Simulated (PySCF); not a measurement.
# Timings for C5H10F2OSi: ωB97X-D and PBE0

C5H10F2OSi (SMILES FC(F)C1COCC[SiH2]1) has 19 atoms, and is taken here as neutral and with spin multiplicity 1. An NMR calculation at the PBE0/pcSseg-1 level (210 basis functions) finished in 92 s in PySCF, on 1 thread of an Intel Xeon at 2.5 GHz.

Neighbour distances include: Si–C 1.88 to 1.90 Å, C–F 1.36 Å, C–O 1.40 Å, C–C 1.51 to 1.54 Å. NMR calculations, run with PySCF 2.14.0 (with in-house routines). Settings: pcSseg-1 (210 functions); density fitting. Each one ran with 1 thread of an Intel Xeon at 2.5 GHz.

| Method | Mean C shielding (ppm) | Mean H shielding (ppm) | HOMO–LUMO gap (eV) | Wall time | Notes |
| --- | --- | --- | --- | --- | --- |
| PBE0 | 125.5 | 27.94 | 8.53 | 92 s | continuum solvent, tetrahydrofuran |
| ωB97X-D | 125.9 | 28.20 | 12.03 | 2.0 min |  |

No ratio is drawn from the two times, since the runs differ in settings.

Times are wall-clock times, each measured once on a shared host, where other jobs can slow it. Results belong to these settings; their convergence is not shown here.
